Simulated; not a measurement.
# The cost of calculations on GeF

The system is a crystal of composition GeF. A run at the r²SCAN level (8 atoms, 6×6×8 k mesh) needed 17 s, on 1 thread of an Intel Xeon 6975P-C (Granite Rapids).

Cell: 8 atoms, space group P6mm, edges of 5.989, 5.989 and 4.379 Å, angles of 90°, 90° and 120°, 17.00 Å³ per atom. Single points with forces and stress, run with an electronic-structure code. Settings: a 6×6×8 k mesh; no spin polarisation. Each one ran with 1 thread of an Intel Xeon 6975P-C (Granite Rapids).

| Method | Basis | Gap (eV) | Pressure (GPa) | Largest force (eV/Å) | Wall time | Notes |
| --- | --- | --- | --- | --- | --- | --- |
| PBE | PAW, 420 eV | none | 0.0 | 0.001 | 90 s | also bands on a path, DOS, Bader charges and populations |
| r²SCAN | PAW, 500 eV | none | −3.5 | 0.474 | 17 s |  |

No cost ratio is given, since the runs differ in settings.

The r²SCAN run was launched with `dft run input.yaml --threads 1 --pin off --max-ram 2560MiB --backend cpu --events-out ev --progress --plain --runs-dir out`.

Times are wall-clock times, each measured once on a host shared with other jobs, which makes it rough. The times of the program are those of a development build of December 2026. The results hold for the settings shown, and need not be converged.
